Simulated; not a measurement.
# Timings for Cu2S2: PBE, PBE0 and more

Cu2S2 has 4 atoms, and is taken here with a charge of −1 and with spin multiplicity 2. A run at the PBE0-D4/def2-TZVPD level (188 basis functions) took 11 s, on 4 threads of an Arm Neoverse V1. Every run below took under a minute.

Neighbour distances: Cu–Cu 2.53 Å, Cu–S 2.14 Å. Single points, run with an electronic-structure code. Settings: def2-TZVPD (188 functions); unrestricted; no search from other starts. Each one ran with 4 threads of an Arm Neoverse V1.

| Method | Energy (hartree) | Wall time | Notes |
| --- | --- | --- | --- |
| PBE-D4 | −4076.82061 | 6.0 s | started from an earlier run |
| r²SCAN-D4 | −4077.55845 | 16 s | started from an earlier run |
| PBE0-D4 | −4076.85437 | 11 s |  |

No ratio to PBE-D4 is drawn for r²SCAN-D4 or PBE0-D4, because of different settings or a start from an earlier run. The highest filled level lies above zero in at least one run, where the extra charge is then held only by the finite basis.

The PBE0-D4 run was launched with `dft run in.yaml --threads 4 --pin off --events-out ev --progress --plain --max-ram 4787MiB`.

Times are wall-clock times, each measured once on a host shared with other jobs, which makes it rough. The program was a development build of December 2026, and later builds may differ in speed. Results belong to these settings; their convergence is not shown here.
